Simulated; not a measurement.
# What r²SCAN and PBE0 cost for CH3AuS

CH3AuS (SMILES C[S][Au]) has 6 atoms, and is taken here as neutral and with spin multiplicity 3, which need not be its ground state. A run at the PBE0/def2-TZVPD level (153 basis functions) took 14 s, on 1 thread of an Intel Xeon at 2.5 GHz (Skylake/Cascade Lake). Every run below took under a minute.

Neighbour distances: Au–S 2.29 Å, C–S 1.83 Å, C–H 1.10 Å. Single point, computed with an electronic-structure code. Settings: def2-TZVPD (153 functions); unrestricted; core potential. PBE0 took 14 s on 1 thread of an Intel Xeon at 2.5 GHz (Skylake/Cascade Lake). Result: energy −573.62526 hartree.

Another geometry was used too. Neighbour distances: Au–S 2.30 Å, C–S 1.82 Å, C–H 1.09 Å. Single point, run with an electronic-structure code. Settings: def2-SVP (79 functions); unrestricted; no search from other starts; core potential. r²SCAN-D4 took 7.8 s on 1 thread of an Intel Xeon at 2.5 GHz (Skylake/Cascade Lake). Result: energy −573.63937 hartree.

The PBE0/def2-TZVPD run was launched with `dft run input.yaml --threads 1 --pin off --max-ram 2610MiB --events-out events.jsonl --progress --plain --runs-dir runs`.

Times are wall-clock times, each measured once on a host shared with other jobs, which makes it rough. The times of the program are those of a development build of December 2026. Unless noted, its times include a search for a lower state from other starts. Results belong to these settings; their convergence is not shown here.
